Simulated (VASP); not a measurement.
# K3HF4: results and run times by method

The system is a crystal of composition K3HF4. A run at the r²SCAN level (8 atoms, 4×4×6 k mesh) took 11 min in VASP, with 1 MPI rank on an Intel Xeon Platinum 8375C (Ice Lake).

Cell: 8 atoms, space group Cmmm, edges of 6.653, 6.653 and 4.117 Å, angles of 90°, 90° and 96.6°, 22.63 Å³ per atom. Single points with forces and stress, run with VASP 6.6.1. Settings: a 4×4×6 k mesh; no spin polarisation.
- PBE (plane waves to 600 eV with PAW (F, H, K_sv)): 3.8 min with 1 MPI rank on an Intel Xeon; gap 4.72 eV, pressure 0.0 GPa, largest force 0.068 eV/Å
- r²SCAN (plane waves to 660 eV with PAW (F, H, K_sv)): 11 min with 1 MPI rank on an Intel Xeon Platinum 8375C (Ice Lake); gap 5.43 eV, pressure −1.0 GPa, largest force 0.179 eV/Å

No ratio is drawn from the two times, since the runs differ in hardware and settings. The time of r²SCAN includes a first step with PBE, which took 2.7 min. A busy host probably lengthened the run of r²SCAN.

Each step of the r²SCAN run was launched with `mpirun -np 1 vasp_std > vasp.out`.

Times are wall-clock times, each measured once on a shared host, where other jobs can slow it. Gaps are read on the k mesh, which can miss the band edges. Results belong to these settings; their convergence is not shown here.
